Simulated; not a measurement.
# GaO2 at 6 levels of theory: results, times and hardware

GaO2 (SMILES [O]=[Ga][O-]) has 3 atoms, and is taken here with a charge of −1 and with spin multiplicity 1. A run at the CCSD(T)/def2-TZVPPD level took 4.7 s, on 4 threads of an Arm Neoverse N1. Every run below took under five minutes.

Neighbour distances at the start: Ga–O 1.68 Å. Geometry optimisations, run with an electronic-structure code. Settings: def2-TZVPPD. Hardware for each run: 2 threads of an Intel Xeon at 2.5 GHz (Skylake/Cascade Lake).

| Method | Energy (hartree) | Correlation energy (hartree) | Wall time | Notes |
| --- | --- | --- | --- | --- |
| PBE-D4 | −2074.99224 | – | 13 s |  |
| r²SCAN-D4 | −2075.34029 | – | 18 s |  |
| B3LYP-D4 | −2075.47410 | – | 21 s |  |
| B2PLYP | −2074.97682 | – | 64 s | 11 frozen orbitals |
| MP2 | −2073.78197 | −0.75141 | 47 s | 11 frozen orbitals |

No ratio to PBE-D4 is drawn for the higher levels, because of different settings or possibly different numbers of steps.

The geometry is the same as at the start above. Single points, computed with an electronic-structure code. Settings: def2-TZVPPD. Hardware for each run: 4 threads of an Arm Neoverse N1.

| Method | Energy (hartree) | Correlation energy (hartree) | Wall time | Notes |
| --- | --- | --- | --- | --- |
| PBE-D4 | −2074.99169 | – | 0.97 s |  |
| CCSD(T) | −2073.78660 | −0.75494 | 4.7 s | 11 frozen orbitals |

No ratio is drawn from the two times, because of a very short run.

The CCSD(T) run was launched with `dft run input.yaml --threads 4 --pin off --max-ram 10240MiB --backend cpu --events-out ev --progress --plain --runs-dir out`.

Each time is the wall time of a single run on a shared host, where other jobs can slow it. The times of the program are those of a development build of December 2026. Unless noted, its times include a search for a lower state from other starts. The results hold for the settings shown, and need not be converged.
